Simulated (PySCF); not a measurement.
# The cost of calculations on C2H5BS2Si

C2H5BS2Si (SMILES C=C1[SiH2]SBS1) has 11 atoms, and is taken here as neutral and with spin multiplicity 1. An NMR calculation at the B3LYP/pcSseg-1 level (148 basis functions) needed 12 s in PySCF, on 1 thread of an Arm Neoverse V1. Every run below took under a minute.

Neighbour distances include: Si–S 2.16 Å, C–S 1.78 Å, B–S 1.79 to 1.80 Å, Si–C 1.88 Å. NMR calculations, run with PySCF 2.14.0 (with in-house routines). Settings: pcSseg-1 (148 functions); density fitting. Each run used 1 thread of an Arm Neoverse V1.

| Method | Mean C shielding (ppm) | Mean H shielding (ppm) | HOMO–LUMO gap (eV) | Wall time |
| --- | --- | --- | --- | --- |
| BLYP | 31.7 | 25.42 | 3.73 | 20 s |
| PBE | 36.9 | 25.10 | 3.72 | 21 s |
| B3LYP | 34.0 | 25.46 | 5.25 | 12 s |
| PBE0 | 39.8 | 25.21 | 5.63 | 14 s |
| ωB97X-D | 39.7 | 25.39 | 9.15 | 19 s |

On like hardware and at like settings, PBE0 took about 0.68 times as long as PBE. A ratio under one can come from fewer iterations or a quieter host.

Times are wall-clock times, each measured once on a host shared with other jobs, which makes it rough. The results hold for the settings shown, and need not be converged.
